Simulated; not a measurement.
# C27H17F3O4: results and run times by method

C27H17F3O4 (SMILES COc1ccc(-c2ccc(-c3ccc(-c4ccc(-c5ccc(C(F)=C(F)F)cc5)o4)o3)o2)cc1) has 51 atoms, and is taken here as neutral and with spin multiplicity 1. A run at the RPA@PBE0/6-31G* level (510 basis functions) took 14 s, on one NVIDIA H100 GPU and 2 threads of an AMD EPYC 7R13 (Zen 3). Every run below took under a minute.

Neighbour distances: C–F 1.32 to 1.35 Å, C–O 1.36 to 1.41 Å, C–C 1.36 to 1.46 Å, C–H 1.09 to 1.11 Å. Single points, run with an electronic-structure code. Settings: density fitting. Each one ran with one NVIDIA H100 GPU and 2 threads of an AMD EPYC 7R13 (Zen 3).
- PBE-D4 (def2-TZVP, 1156 functions; no search from other starts; started from an earlier run; also forces): 10 s; energy −1638.27285 hartree, HOMO–LUMO gap 1.78 eV, dipole 4.83 D
- r²SCAN-D4 (def2-TZVP, 1156 functions; no search from other starts; started from an earlier run; also forces): 13 s; energy −1639.26517 hartree, HOMO–LUMO gap 1.90 eV, dipole 5.00 D
- PBE0-D4 (def2-TZVP, 1156 functions; no search from other starts; started from an earlier run): 12 s; energy −1638.31202 hartree, HOMO–LUMO gap 3.08 eV
- RPA@PBE0 (6-31G*, 510 functions; 34 frozen orbitals; unrestricted): 14 s; energy −1636.17581 hartree, correlation energy −6.35255 hartree

No ratio to PBE-D4/def2-TZVP is drawn for r²SCAN-D4/def2-TZVP, PBE0-D4/def2-TZVP or RPA@PBE0/6-31G*, because of different settings or a start from an earlier run.

The RPA@PBE0/6-31G* run was launched with `dft run in.yaml --threads 2 --pin off --events-out ev --progress --plain --max-ram 32768MiB --backend cuda --devices 0, --max-vram 18GiB`.

Each time is the wall time of a single run on a shared host, where other jobs can slow it. Other jobs may have used the GPU too. The program was a development build of December 2026, and later builds may differ in speed. Unless noted, its times include a search for a lower state from other starts. Results belong to these settings; their convergence is not shown here.
